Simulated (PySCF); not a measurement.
# C6H11N3 at 2 levels of theory: results, times and hardware

C6H11N3 (SMILES CCc1cnn(CC)n1) has 20 atoms, and is taken here as neutral and with spin multiplicity 1. An NMR calculation at the PBE0/pcSseg-1 level (208 basis functions) took 44 s in PySCF, on 1 thread of an Arm Neoverse V2. Every run below took under a minute.

Neighbour distances: N–N 1.31 to 1.32 Å, C–N 1.33 to 1.45 Å, C–C 1.41 to 1.53 Å, C–H 1.09 to 1.10 Å. NMR calculations, computed with PySCF 2.14.0 (with in-house routines). Settings: pcSseg-1 (208 functions); density fitting. Each one ran with 1 thread of an Arm Neoverse V2.

| Method | Mean C shielding (ppm) | Mean H shielding (ppm) | HOMO–LUMO gap (eV) | Wall time | Notes |
| --- | --- | --- | --- | --- | --- |
| PBE0 | 117.5 | 28.69 | 7.28 | 44 s | also field gradients and fields on a grid |
| ωB97X-D | 117.1 | 28.82 | 10.89 | 45 s |  |

No ratio is drawn from the two times, since the runs differ in settings.

Times are wall-clock times, each measured once on a host shared with other jobs, which makes it rough. The results hold for the settings shown, and need not be converged.
